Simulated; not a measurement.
# How long does r²SCAN take for CPSSi?

CPSSi (SMILES [Si]1=C2SP12) has 4 atoms, and is taken here as neutral and with spin multiplicity 2. A run at the r²SCAN-D4/def2-SVP level (68 basis functions) took 5.1 s, on 1 thread of an Arm Neoverse V1. Every run below took under ten seconds.

Neighbour distances include: P–S 2.14 Å, Si–P 2.31 Å, C–S 1.77 Å, C–P 1.83 Å. Single points, run with an electronic-structure code. Settings: unrestricted. Each run used 1 thread of an Arm Neoverse V1.

| Method | Basis | Energy (hartree) | Wall time | Notes |
| --- | --- | --- | --- | --- |
| r²SCAN-D4 | def2-SVP (68 functions) | −1066.56890 | 5.1 s | no search from other starts |
| HF | STO-3G (32 functions) | −1052.93489 | 0.70 s |  |

No ratio is drawn from the two times, since the runs differ in settings.

The r²SCAN-D4/def2-SVP run was launched with `dft run input.yaml --threads 1 --pin off --max-ram 2610MiB --events-out events.jsonl --progress --plain --runs-dir runs`.

Times are wall-clock times, each measured once on a host shared with other jobs, which makes it rough. The times of the program are those of a development build of December 2026. Unless noted, its times include a search for a lower state from other starts. Results belong to these settings; their convergence is not shown here.
